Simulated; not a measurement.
MgNH2 at 5 levels of theory: results, times and hardware

MgNH2 has 4 atoms, and is taken here as neutral and with spin multiplicity 2. A run at the B3LYP-D4/def2-TZVPP level (91 basis functions) needed 9.0 s, on 2 threads of an Arm Neoverse V2.

Neighbour distances: Mg–N 2.04 Å, H–H 0.75 Å. No bond of normal length joins MgN and H2, which come within 2.61 Å. Single points, run with an electronic-structure code. Settings: def2-TZVPP (91 functions); unrestricted. Hardware for each run: 2 threads of an Arm Neoverse V2.

Method     Energy (hartree)  Wall time
PBE-D4     −255.67608        18 s
r²SCAN-D4  −255.81372        18 s
B3LYP-D4   −255.90196        9.0 s
PBE0-D4    −255.69918        8.0 s
ωB97M-V    −255.82690        22 s

No ratio to PBE-D4 is drawn for the higher levels, because of searches for a lower state. ⟨S²⟩ of the unrestricted determinant reaches 1.76, against 0.75 for a pure spin state.

The B3LYP-D4 run was launched with:
    dft run in.yaml --threads 2 --pin off --events-out ev --progress --plain --max-ram 4352MiB

Times are wall-clock times, each measured once on a host shared with other jobs, which makes it rough. The times of the program are those of a development build of December 2026. Unless noted, its times include a search for a lower state from other starts. Results belong to these settings; their convergence is not shown here.
